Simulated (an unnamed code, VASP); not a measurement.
# TiTeO: results and run times by method

The system is a slab of composition TiTeO. A run at the HSE06 level (3 atoms, 6×6×1 k mesh) finished in 91 s in the unnamed code, on 4 threads of an Arm Neoverse V1.

Cell: 3 atoms, edges of 3.326, 3.326 and 29.997 Å, angles of 90°, 90° and 120°. Single points with forces and stress, run with the unnamed code. Settings: no spin polarisation.

| Method | Basis | k mesh | Gap (eV) | Largest force (eV/Å) | Wall time | Hardware | Notes |
| --- | --- | --- | --- | --- | --- | --- | --- |
| PBE | PAW, 420 eV | 12×12×1 | none | 0.252 | 9.1 s | 4 threads, Intel Xeon at 2.5 GHz (Skylake/Cascade Lake) | also bands on a path |
| PBEsol | PAW, 420 eV | 6×6×1 | none | 0.267 | 2.4 s | 4 threads, Arm Neoverse V1 |  |
| r²SCAN | PAW, 500 eV | 12×12×1 | none | 0.000 | 22 s | 4 threads, Intel Xeon at 2.5 GHz (Skylake/Cascade Lake) | also bands on a path and fields on a grid |
| HSE06 | PAW, 420 eV | 6×6×1 | 0.47 | 0.346 | 91 s | 4 threads, Arm Neoverse V1 |  |
| PBE0 | PAW, 420 eV | 6×6×1 | 1.14 | 0.387 | 3.3 min | 4 threads, Arm Neoverse N1 | also bands on a path |

With matching settings and hardware, HSE06 took about 38 times as long as PBEsol. No ratio to PBEsol is drawn for r²SCAN or PBE0, since the runs differ in hardware and settings. HSE06 gives a gap of 0.47 eV where PBEsol gives none.

The cell is the same as above. Single points with forces and stress, run with VASP 6.6.1. Settings: no spin polarisation. Each run used 1 MPI rank on an Intel Xeon.

| Method | Basis | k mesh | Gap (eV) | Largest force (eV/Å) |
| --- | --- | --- | --- | --- |
| PBE | PAW (O, Te, Ti_sv), 520 eV | 12×12×1 | none | 0.267 |
| r²SCAN | PAW (O, Te, Ti_sv), 580 eV | 12×12×1 | none | 0.065 |
| HSE06 | PAW (O, Te, Ti_sv), 520 eV | 6×6×1 | 0.47 | 0.363 |

Another structure of this composition, at the start: 3 atoms, edges of 3.260, 3.260 and 30.459 Å, angles of 90°, 90° and 120°. Relaxation of the atoms and part of the cell, computed with the unnamed code. Settings: plane waves to 420 eV with PAW; a 6×6×1 k mesh; no spin polarisation. HSE06 took 4.0 min on 4 threads of an Intel Xeon Platinum 8559C (Emerald Rapids). Result: gap 0.28 eV.

Another structure of this composition, at the start: 3 atoms, edges of 3.264, 3.264 and 30.459 Å, angles of 90°, 90° and 120°. Relaxations of the atoms and part of the cell, run with the unnamed code. Settings: a 12×12×1 k mesh; no spin polarisation. Each one ran with 4 threads of an Intel Xeon Platinum 8559C (Emerald Rapids).

| Method | Basis | Gap (eV) | Wall time |
| --- | --- | --- | --- |
| PBEsol | PAW, 420 eV | none | 9.2 s |
| r²SCAN | PAW, 500 eV | none | 20 s |

No cost ratio is given, since the runs differ in settings.

The HSE06 (unnamed code, single point) run was launched with `dft run input.yaml --threads 4 --pin off --max-ram 4608MiB --backend cpu --events-out ev --progress --plain --runs-dir out`.

Each time is the wall time of a single run on a shared host, where other jobs can slow it. The unnamed code was a development build of December 2026, and later builds may differ in speed. Gaps lie between the cell's highest filled and lowest empty level on the k mesh. Results belong to these settings; their convergence is not shown here.
